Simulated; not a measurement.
# The cost of calculations on C2H3LiMgO

C2H3LiMgO has 8 atoms, and is taken here as neutral and with spin multiplicity 1. A run at the r²SCAN-D4/def2-SVP level (84 basis functions) needed 1.5 s, on 2 threads of an Arm Neoverse V1. Every run below took under ten seconds.

Neighbour distances include: Mg–O 1.89 Å, Mg–C 2.03 Å, C–O 1.39 Å, C–C 1.32 Å. Single points, computed with an electronic-structure code. Each one ran with 2 threads of an Arm Neoverse V1.

| Method | Basis | Energy (hartree) | Wall time | Notes |
| --- | --- | --- | --- | --- |
| r²SCAN-D4 | def2-SVP (84 functions) | −360.51713 | 1.5 s | no search from other starts |
| HF | STO-3G (32 functions) | −354.81759 | 0.12 s |  |

No ratio is drawn from the two times, since the runs differ in settings.

The r²SCAN-D4/def2-SVP run was launched with `dft run input.yaml --threads 2 --pin off --max-ram 4350MiB --events-out events.jsonl --progress --plain --runs-dir runs`.

Each time is the wall time of a single run on a shared host, where other jobs can slow it. The program was a development build of December 2026, and later builds may differ in speed. Unless noted, its times include a search for a lower state from other starts. The results hold for the settings shown, and need not be converged.
